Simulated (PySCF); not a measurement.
# The cost of calculations on C8H10

C8H10 (SMILES C=C(C#CC)C=CC) has 18 atoms, and is taken here as neutral and with spin multiplicity 1. A TDDFT calculation at the PBE0/def2-SVPD level (240 basis functions) finished in 65 s in PySCF, on 1 thread of an Arm Neoverse N1. Every run below took under five minutes.

Neighbour distances: C–C 1.20 to 1.49 Å, C–H 1.08 to 1.09 Å. TDDFT calculations with polarisability, computed with PySCF 2.14.0 (with in-house routines). Settings: def2-SVPD (240 functions); density fitting. Hardware for each run: 1 thread of an Arm Neoverse N1.
- OLYP (1 singlet; Tamm–Dancoff): 67 s; lowest singlet excitation 4.53 eV, HOMO–LUMO gap 3.59 eV
- PBE0 (6 singlets and 2 triplets): 65 s; lowest singlet excitation 5.15 eV, HOMO–LUMO gap 5.43 eV

No ratio is drawn from the two times, since the runs differ in settings.

Times are wall-clock times, each measured once on a shared host, where other jobs can slow it. The results hold for the settings shown, and need not be converged.
